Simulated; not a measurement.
# C3H6AlClO: results and run times by method

C3H6AlClO (SMILES [CH2+][CH-][O][AlH-]1[CH2][Cl+]1) has 12 atoms, and is taken here as neutral and with spin multiplicity 1. A run at the CCSD(T)/def2-SVP level (122 basis functions) finished in 7.5 s, on 2 threads of an Intel Xeon 6975P-C (Granite Rapids). Every run below took under ten seconds.

Neighbour distances include: Al–Cl 2.58 Å, C–Cl 1.88 Å, Al–O 1.74 Å, Al–C 1.97 Å. Single points, computed with an electronic-structure code. Each run used 2 threads of an Intel Xeon 6975P-C (Granite Rapids).
- MP2 (def2-TZVPP, 292 functions; 14 frozen orbitals): 6.6 s; energy −894.49370 hartree, correlation energy −0.99716 hartree
- CCSD(T) (def2-SVP, 122 functions; 14 frozen orbitals): 7.5 s; energy −893.89866 hartree, correlation energy −0.86790 hartree

No cost ratio is given, since the runs differ in settings.

Another geometry was used too. Neighbour distances include: Al–Cl 2.25 Å, C–Cl 1.85 Å, Al–O 1.65 Å, Al–C 2.01 Å. Single point, run with an electronic-structure code. Settings: def2-SVP (122 functions); no search from other starts. r²SCAN-D4 took 1.6 s on 2 threads of an Intel Xeon 6975P-C (Granite Rapids). Result: energy −895.26002 hartree, HOMO–LUMO gap 4.73 eV.

The CCSD(T)/def2-SVP run was launched with `dft run input.yaml --threads 2 --pin off --max-ram 5220MiB --events-out events.jsonl --progress --plain --runs-dir runs`.

Each time is the wall time of a single run on a host shared with other jobs, which makes it rough. The times of the program are those of a development build of December 2026. Unless noted, its times include a search for a lower state from other starts. The results hold for the settings shown, and need not be converged.
